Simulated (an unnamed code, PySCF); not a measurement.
# How long does CCSD(T) take for C3H11NSi?

C3H11NSi (SMILES C[SiH2]N(C)C) has 16 atoms, and is taken here as neutral and with spin multiplicity 1. A run at the CCSD(T)/def2-TZVPP level (320 basis functions) finished in 4.5 s in the unnamed code, on one NVIDIA H100 GPU and 2 threads of an AMD EPYC 7R13 (Zen 3).

Neighbour distances include: Si–N 1.72 Å, Si–C 1.87 Å, C–N 1.44 Å, Si–H 1.49 to 1.50 Å. Single points, run with the unnamed code. Each run used one NVIDIA H100 GPU and 2 threads of an AMD EPYC 7R13 (Zen 3).

| Method | Basis | Energy (hartree) | Correlation energy (hartree) | HOMO–LUMO gap (eV) | Dipole (D) | Wall time | Notes |
| --- | --- | --- | --- | --- | --- | --- | --- |
| LDA | def2-TZVPP (320 functions) | −462.49975 | – | 5.00 | – | 2.7 s |  |
| BLYP-D4 | def2-TZVPP (320 functions) | −465.19809 | – | 5.16 | – | 2.1 s |  |
| B97M-V | def2-TZVPP (320 functions) | −465.19781 | – | 5.74 | – | 3.6 s |  |
| r²SCAN-D4 | def2-TZVPP (320 functions) | −465.14367 | – | 5.90 | 0.85 | 3.4 s | also forces |
| CAM-B3LYP-D4 | def2-TZVPP (320 functions) | −465.19833 | – | 9.50 | – | 4.1 s |  |
| HSE06-D4 | def2-TZVPP (320 functions) | −464.93013 | – | 6.52 | – | 2.6 s |  |
| PBE0-D4 | def2-TZVPP (320 functions) | −464.94850 | – | 7.29 | – | 2.1 s |  |
| PBE-QIDH | def2-TZVPP (320 functions) | −464.83365 | – | – | – | 3.8 s | 9 frozen orbitals |
| MP2 | def2-QZVPP (628 functions) | −464.43651 | −0.93245 | – | – | 5.5 s | 9 frozen orbitals |
| RPA@PBE | def2-TZVPP (320 functions) | −464.93349 | −1.50361 | – | – | 4.4 s | 9 frozen orbitals |
| CCSD(T) | def2-TZVPP (320 functions) | −464.45788 | −0.97177 | – | – | 4.5 s | 9 frozen orbitals |

No ratio to LDA/def2-TZVPP is drawn for the higher levels, because of different settings or a GPU on a shared host.

Another geometry was used too. Neighbour distances include: Si–N 1.72 Å, Si–C 1.89 Å, C–N 1.44 Å, Si–H 1.47 to 1.48 Å. NMR calculations, computed with PySCF 2.14.0 (with in-house routines). Settings: density fitting.

| Method | Basis | Mean C shielding (ppm) | Mean H shielding (ppm) | HOMO–LUMO gap (eV) | Hardware | Notes |
| --- | --- | --- | --- | --- | --- | --- |
| PBE | pcSseg-1 (147 functions) | 155.9 | 29.24 | 5.25 | 1 thread, Intel Xeon at 2.5 GHz |  |
| PBE0 | aug-pcSseg-1 (236 functions) | 160.9 | 29.28 | 6.11 | 1 thread, Arm Neoverse V2 | also field gradients |

The CCSD(T)/def2-TZVPP run was launched with `dft run in.yaml --threads 2 --pin off --events-out ev --progress --plain --max-ram 20480MiB --backend cuda --devices 0, --max-vram 18GiB`.

Times are wall-clock times, each measured once on a shared host, where other jobs can slow it. Other jobs may have used the GPU too. The times of the unnamed code are those of a development build of December 2026. Unless noted, its times include a search for a lower state from other starts. Results belong to these settings; their convergence is not shown here.
